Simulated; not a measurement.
# What PBE and HSE06 cost for Ga16O23

The system is a supercell of composition Ga16O23 with a charge of +1 per cell. A run at the HSE06 level (39 atoms, 1×1×1 shifted k mesh) needed 2.6 min, on 8 threads of an AMD EPYC 7R43 (Zen 3), building on an earlier run.

Cell: 39 atoms, edges of 5.399, 10.798 and 10.798 Å, angles of 55.9°, 10.32 Å³ per atom. Single points with forces, computed with an electronic-structure code. Settings: a 1×1×1 shifted k mesh; spin-polarised; total moment held. Hardware for each run: 8 threads of an AMD EPYC 7R43 (Zen 3).
- PBE (plane waves to 550 eV with PAW (an earlier set)): 12 s; gap 0.50 eV, largest force 0.004 eV/Å, net moment 1.00 μB
- r²SCAN (plane waves to 500 eV with PAW (an earlier set)): 15 s; gap 0.82 eV, largest force 0.127 eV/Å, net moment 1.00 μB
- HSE06 (plane waves to 420 eV with PAW (an earlier set); started from an earlier run; also populations, field gradients and analysis of states): 2.6 min; gap 1.38 eV, largest force 0.216 eV/Å, net moment 1.00 μB

No ratio to PBE is drawn for r²SCAN or HSE06, since the runs differ in settings. At one k point in this cell, the results of HSE06 may be off.

The HSE06 run was launched with `dft run input.yaml --threads 8 --pin off --max-ram 18841MiB --backend cpu --events-out ev --progress --plain --runs-dir out`.

Times are wall-clock times, each measured once on a shared host, where other jobs can slow it. The program was a development build of December 2026, and later builds may differ in speed. With spin, its times can include a search for a lower state. Gaps lie between the cell's highest filled and lowest empty level on the k mesh. The 1×1×1 mesh is coarse, and a denser one would cost more. Results belong to these settings; their convergence is not shown here.
